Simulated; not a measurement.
# ZrTaB4 at 2 levels of theory: results, times and hardware

The system is a crystal of composition ZrTaB4. A relaxation of cell and atoms at the r²SCAN level (6 atoms, 15×15×6 k mesh) needed 69 s, on 1 thread of an Arm Neoverse V2.

Starting cell: 6 atoms, space group P6/mmm, edges of 3.126, 3.126 and 6.856 Å, angles of 90°, 90° and 120°, 9.67 Å³ per atom. Relaxations of cell and atoms, computed with an electronic-structure code. Settings: a 15×15×6 k mesh; no spin polarisation.

| Method | Basis | Relaxed volume (Å³/atom) | Gap (eV) | Wall time | Hardware |
| --- | --- | --- | --- | --- | --- |
| PBE | PAW, 420 eV | 9.70 | none | 27 s | 1 thread, Arm Neoverse V1 |
| r²SCAN | PAW, 500 eV | 9.65 | none | 69 s | 1 thread, Arm Neoverse V2 |

No ratio is drawn from the two times, since the runs differ in hardware and settings.

The r²SCAN run was launched with `dft run input.yaml --threads 1 --pin off --max-ram 2560MiB --backend cpu --events-out ev --progress --plain --runs-dir out`.

Times are wall-clock times, each measured once on a host shared with other jobs, which makes it rough. The program was a development build of December 2026, and later builds may differ in speed. Results belong to these settings; their convergence is not shown here.
